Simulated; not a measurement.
# How long does r²SCAN take for InSiH4Se?

InSiH4Se has 7 atoms, and is taken here as neutral and with spin multiplicity 2. A run at the r²SCAN-D4/def2-SVP level (96 basis functions) needed 5.4 s, on 2 threads of an AMD EPYC 7R43 (Zen 3).

Neighbour distances include: In–Se 3.04 Å, In–Si 3.07 Å, Si–Se 2.40 Å, Se–H 1.43 Å. No bond of normal length joins InSiH3Se and H, which come within 2.21 Å. Single points, computed with an electronic-structure code. Settings: unrestricted. Each one ran with 2 threads of an AMD EPYC 7R43 (Zen 3).
- r²SCAN-D4 (def2-SVP, 96 functions; no search from other starts; core potential): 5.4 s; energy −2883.19914 hartree
- HF (STO-3G, 58 functions): 2.3 s; energy −8344.22114 hartree

No ratio is drawn from the two times, since the runs differ in settings. ⟨S²⟩ of the unrestricted determinant reaches 0.94, against 0.75 for a pure spin state.

The r²SCAN-D4/def2-SVP run was launched with `dft run input.yaml --threads 2 --pin off --max-ram 4350MiB --events-out events.jsonl --progress --plain --runs-dir runs`.

Times are wall-clock times, each measured once on a shared host, where other jobs can slow it. The times of the program are those of a development build of December 2026. Unless noted, its times include a search for a lower state from other starts. Results belong to these settings; their convergence is not shown here.
